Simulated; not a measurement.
# Timings for CHBSi: PBE, CCSDT(Q) and more

CHBSi has 4 atoms, and is taken here as neutral and with spin multiplicity 3, which need not be its ground state. A run at the CCSDT(Q)/cc-pVDZ level (51 basis functions) took 85 s, on 1 thread of an Arm Neoverse V2. Every run below took under five minutes.

Neighbour distances: B–Si 1.85 Å, B–C 1.34 Å, C–H 1.07 Å. Single points, computed with an electronic-structure code.

| Method | Basis | Energy (hartree) | Correlation energy (hartree) | Dipole (D) | Wall time | Hardware | Notes |
| --- | --- | --- | --- | --- | --- | --- | --- |
| PBE | cc-pVDZ (51 functions) | −352.59167 | – | – | 8.0 s | 1 thread, Arm Neoverse V2 | unrestricted |
| r²SCAN | cc-pVDZ (51 functions) | −352.76627 | – | 1.76 | 22 s | 1 thread, Arm Neoverse V2 | unrestricted; also forces |
| HF | cc-pVDZ (51 functions) | −351.89171 | – | – | 2.6 s | 1 thread, Arm Neoverse V2 | unrestricted |
| B3LYP | cc-pVDZ (51 functions) | −352.85741 | – | – | 6.5 s | 1 thread, Arm Neoverse V2 | unrestricted |
| HSE06 | cc-pVDZ (51 functions) | −352.61666 | – | – | 7.0 s | 1 thread, Arm Neoverse V2 | unrestricted |
| r²SCANh | cc-pVDZ (51 functions) | −352.76226 | – | – | 14 s | 1 thread, Arm Neoverse V2 | unrestricted |
| B2PLYP | cc-pVDZ (51 functions) | −352.63465 | – | – | 13 s | 1 thread, Arm Neoverse V2 | 7 frozen orbitals; unrestricted |
| RPA@PBE | cc-pVDZ (51 functions) | −352.30500 | −0.44157 | – | 10 s | 1 thread, Arm Neoverse V2 | 7 frozen orbitals; unrestricted |
| MRCISD+Q(10,10) | cc-pVDZ (51 functions) | −352.17917 | – | – | 52 s | 1 thread, Arm Neoverse V2 | frozen core; restricted open-shell |
| CCSD(T) | cc-pVDZ (51 functions) | −352.18155 | −0.28984 | – | 39 s | 1 thread, Arm Neoverse V2 | no frozen orbitals; unrestricted |
| CCSD(T) | def2-TZVPP (118 functions) | −352.25031 | −0.33545 | – | 25 s | 1 × NVIDIA H100 + 2 threads, AMD EPYC 7R13 (Zen 3) | 7 frozen orbitals; unrestricted |
| CCSDT(Q) | cc-pVDZ (51 functions) | −352.18011 | −0.28840 | – | 85 s | 1 thread, Arm Neoverse V2 | 7 frozen orbitals; unrestricted |

No ratio to PBE/cc-pVDZ is drawn for the higher levels, because of different hardware or settings or searches for a lower state. ⟨S²⟩ of the unrestricted determinant reaches 2.32, against 2.00 for a pure spin state. The T1 diagnostic reaches 0.064, so coupled cluster is less dependable here than usual.

The CCSDT(Q)/cc-pVDZ run was launched with `dft run in.yaml --threads 1 --pin off --events-out ev --progress --plain --max-ram 2393MiB`.

Each time is the wall time of a single run on a host shared with other jobs, which makes it rough. Other jobs may have used the GPU too. The times of the program are those of a development build of December 2026. Unless noted, its times include a search for a lower state from other starts. The results hold for the settings shown, and need not be converged.
